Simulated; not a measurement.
How long does PBE0 take for C2H5Ga?

C2H5Ga has 8 atoms, and is taken here as neutral and with spin multiplicity 3, which need not be its ground state. A run at the PBE0-D4/def2-TZVP level (140 basis functions) finished in 2.8 s, on 4 threads of an Arm Neoverse V2. Every run below took under ten seconds.

Neighbour distances: Ga–C 1.96 Å, C–C 1.34 Å, Ga–H 1.57 Å, C–H 1.09 Å. Single points, computed with an electronic-structure code. Settings: def2-TZVP (140 functions); unrestricted; no search from other starts. Each run used 4 threads of an Arm Neoverse V2.

Method     Energy (hartree)  Wall time  Notes
PBE-D4     −2003.50126       7.0 s      started from an earlier run
r²SCAN-D4  −2003.85240       4.7 s      started from an earlier run
PBE0-D4    −2003.55751       2.8 s

No ratio to PBE-D4 is drawn for r²SCAN-D4 or PBE0-D4, because of different settings or a start from an earlier run.

The PBE0-D4 run was launched with:
    dft run in.yaml --threads 4 --pin off --events-out ev --progress --plain --max-ram 3916MiB

Each time is the wall time of a single run on a host shared with other jobs, which makes it rough. The times of the program are those of a development build of December 2026. The results hold for the settings shown, and need not be converged.
